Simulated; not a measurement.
The cost of calculations on C3H10N2

C3H10N2 (SMILES CCC(N)N) has 15 atoms, and is taken here as neutral and with spin multiplicity 1. A run at the CCSD(T)/def2-TZVPP level (295 basis functions) needed 16 min, on 4 threads of an Arm Neoverse V1.

Neighbour distances: C–N 1.45 to 1.46 Å, C–C 1.52 Å, N–H 1.01 Å, C–H 1.09 to 1.10 Å. Single points, computed with an electronic-structure code. Each one ran with 4 threads of an Arm Neoverse V1.

Method     Basis                       Energy (hartree)  Correlation energy (hartree)  HOMO–LUMO gap (eV)  Dipole (D)  Wall time  Notes
BLYP-D4    def2-TZVPP (295 functions)  −229.84110        –                             5.38                –           3.0 s
revPBE-D4  def2-TZVPP (295 functions)  −229.89418        –                             5.53                –           3.1 s
B97M-V     def2-TZVPP (295 functions)  −229.91828        –                             6.20                –           12 s
r²SCAN-D4  def2-TZVPP (295 functions)  −229.79801        –                             6.57                1.57        6.5 s      also forces
HSE06-D4   def2-TZVPP (295 functions)  −229.65424        –                             7.04                –           3.8 s
LC-ωPBE    def2-TZVPP (295 functions)  −229.80215        –                             12.71               –           3.0 s
PBE0-D4    def2-TZVPP (295 functions)  −229.66839        –                             7.82                –           6.5 s
PBE-QIDH   def2-TZVPP (295 functions)  −229.63171        –                             –                   –           8.0 s      5 frozen orbitals
MP2        def2-QZVPP (585 functions)  −229.45017        −1.02636                      –                   –           52 s       5 frozen orbitals
RPA@PBE    def2-TZVPP (295 functions)  −229.94350        −1.57874                      –                   –           7.0 s      5 frozen orbitals
CCSD(T)    def2-TZVPP (295 functions)  −229.46104        −1.04849                      –                   –           16 min     5 frozen orbitals

On like hardware and at like settings, PBE-QIDH/def2-TZVPP took about 2.7 times as long as BLYP-D4/def2-TZVPP, RPA@PBE/def2-TZVPP about 2.4 times and CCSD(T)/def2-TZVPP about 320 times. No ratio to BLYP-D4/def2-TZVPP is drawn for r²SCAN-D4/def2-TZVPP or MP2/def2-QZVPP, since the runs differ in settings.

The CCSD(T)/def2-TZVPP run was launched with:
    dft run in.yaml --threads 4 --pin off --events-out ev --progress --plain --max-ram 10444MiB

Each time is the wall time of a single run on a shared host, where other jobs can slow it. The times of the program are those of a development build of December 2026. Unless noted, its times include a search for a lower state from other starts. The results hold for the settings shown, and need not be converged.
